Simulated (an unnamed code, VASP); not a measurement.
# Timings for SiO2: PBE and r²SCAN

The system is a periodic cell of composition SiO2. A run at the r²SCAN level (30 atoms, 4×4×4 k mesh) took 3.8 min in the unnamed code, on 1 thread of an Arm Neoverse V1.

Cell: 30 atoms, space group I4_1/amd, edges of 10.282 Å, angles of 95.6°, 95.6° and 143.5°, 20.45 Å³ per atom. Single points with forces, stress, populations and field gradients, run with the unnamed code. Settings: a 4×4×4 k mesh; no spin polarisation. Each one ran with 1 thread of an Arm Neoverse V1.

| Method | Basis | Gap (eV) | Pressure (GPa) | Largest force (eV/Å) | Wall time |
| --- | --- | --- | --- | --- | --- |
| PBE | PAW, 420 eV | 5.62 | 3.1 | 0.413 | 1.9 min |
| r²SCAN | PAW, 500 eV | 6.42 | 0.0 | 0.104 | 3.8 min |

No cost ratio is given, since the runs differ in settings.

The cell is the same as above. Single point with forces, stress and field gradients, computed with VASP 6.6.1. Settings: plane waves to 520 eV with PAW (O, Si); a 4×4×4 k mesh; no spin polarisation. r²SCAN result: gap 6.42 eV, pressure 0.2 GPa, largest force 0.022 eV/Å.

The r²SCAN (unnamed code) run was launched with `dft run input.yaml --threads 1 --pin off --max-ram 2560MiB --backend cpu --events-out ev --progress --plain --runs-dir out`.

Times are wall-clock times, each measured once on a host shared with other jobs, which makes it rough. The times of the unnamed code are those of a development build of December 2026. Gaps are read on the k mesh, which can miss the band edges. The results hold for the settings shown, and need not be converged.
